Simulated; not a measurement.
# Mo24S47F at 3 levels of theory: results, times and hardware

The system is a supercell of composition Mo24S47F. A run at the HSE06 level (72 atoms, 1×1×1 shifted k mesh) needed 81 s, on one NVIDIA H100 GPU and 4 threads of an AMD EPYC 7R13 (Zen 3), building on an earlier run.

Cell: 72 atoms, edges of 10.816, 10.816 and 12.083 Å, angles of 90°, 90° and 120°, 17.00 Å³ per atom. Single points with forces, computed with an electronic-structure code. Settings: spin-polarised; total moment held. Hardware for each run: one NVIDIA H100 GPU and 4 threads of an AMD EPYC 7R13 (Zen 3).
- PBE (plane waves to 420 eV with PAW (an earlier set); 2×2×2 shifted mesh; started from an earlier run; also populations, field gradients and analysis of states): 28 s; gap 0.35 eV, largest force 0.068 eV/Å, net moment 1.00 μB
- r²SCAN (plane waves to 500 eV with PAW (an earlier set); 1×1×1 shifted mesh): 15 s; gap 0.76 eV, largest force 0.292 eV/Å, net moment 1.00 μB
- HSE06 (plane waves to 420 eV with PAW (an earlier set); 1×1×1 shifted mesh; started from an earlier run; also populations, field gradients and analysis of states): 81 s; gap 1.48 eV, largest force 0.597 eV/Å, net moment 1.00 μB

No ratio to PBE is drawn for r²SCAN or HSE06, since the runs differ in settings.

Times are wall-clock times, each measured once on a shared host, where other jobs can slow it. Other jobs may have used the GPU too. The program was a development build of December 2026, and later builds may differ in speed. With spin, its times can include a search for a lower state. Gaps lie between the cell's highest filled and lowest empty level on the k mesh. Results belong to these settings; their convergence is not shown here.
